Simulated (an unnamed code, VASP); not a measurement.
# What PBE and r²SCAN cost for Li3SbO3

The system is a periodic cell of composition Li3SbO3. A run at the r²SCAN level (28 atoms, 3×3×3 k mesh) took 67 s in the unnamed code, on 1 thread of an AMD EPYC 7R43 (Zen 3).

Cell: 28 atoms, space group P2_13, edges of 7.163 Å, angles of 90°, 13.13 Å³ per atom. Single points with forces, stress, populations and field gradients, computed with the unnamed code. Settings: a 3×3×3 k mesh; no spin polarisation. Each one ran with 1 thread of an AMD EPYC 7R43 (Zen 3).
- PBE (plane waves to 420 eV with PAW): 25 s; gap 3.42 eV, pressure −0.3 GPa, largest force 0.137 eV/Å
- r²SCAN (plane waves to 500 eV with PAW; also fields on a grid): 67 s; gap 3.78 eV, pressure −3.0 GPa, largest force 0.588 eV/Å

No cost ratio is given, since the runs differ in settings.

The cell is the same as above. Single points with forces, stress and field gradients, computed with VASP 6.6.1. Settings: a 3×3×3 k mesh; no spin polarisation.
- r²SCAN (plane waves to 520 eV with PAW (Li_sv, O, Sb)): gap 3.77 eV, largest force 0.430 eV/Å
- r²SCAN (plane waves to 720 eV with PAW (Li_sv, O, Sb_d_GW)): gap 3.79 eV, pressure −3.1 GPa, largest force 0.457 eV/Å

The r²SCAN (unnamed code) run was launched with `dft run input.yaml --threads 1 --pin off --max-ram 2560MiB --backend cpu --events-out ev --progress --plain --runs-dir out`.

Times are wall-clock times, each measured once on a shared host, where other jobs can slow it. The times of the unnamed code are those of a development build of December 2026. Gaps are read on the k mesh, which can miss the band edges. The results hold for the settings shown, and need not be converged.
